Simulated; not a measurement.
# RbAuBr3: results and run times by method

The system is a crystal of composition RbAuBr3. A relaxation of cell and atoms at the r²SCAN level (5 atoms, 8×8×8 k mesh) needed 38 s, on 1 thread of an Intel Xeon 6975P-C (Granite Rapids). Every run below took under a minute.

Starting cell: 5 atoms, space group Pm-3m, edges of 5.437 Å, angles of 90°, 32.14 Å³ per atom. Relaxations of cell and atoms, computed with an electronic-structure code. Settings: an 8×8×8 k mesh; no spin polarisation.

| Method | Basis | Relaxed volume (Å³/atom) | Gap (eV) | Wall time | Hardware | Notes |
| --- | --- | --- | --- | --- | --- | --- |
| LDA | PAW, 420 eV | 28.67 | none | 44 s | 2 threads, Intel Xeon at 2.7 GHz | also fields on a grid |
| r²SCAN | PAW, 500 eV | 30.91 | none | 38 s | 1 thread, Intel Xeon 6975P-C (Granite Rapids) |  |

No ratio is drawn from the two times, since the runs differ in hardware and settings.

The r²SCAN run was launched with `dft run input.yaml --threads 1 --pin off --max-ram 2560MiB --backend cpu --events-out ev --progress --plain --runs-dir out`.

Times are wall-clock times, each measured once on a shared host, where other jobs can slow it. The times of the program are those of a development build of December 2026. The results hold for the settings shown, and need not be converged.
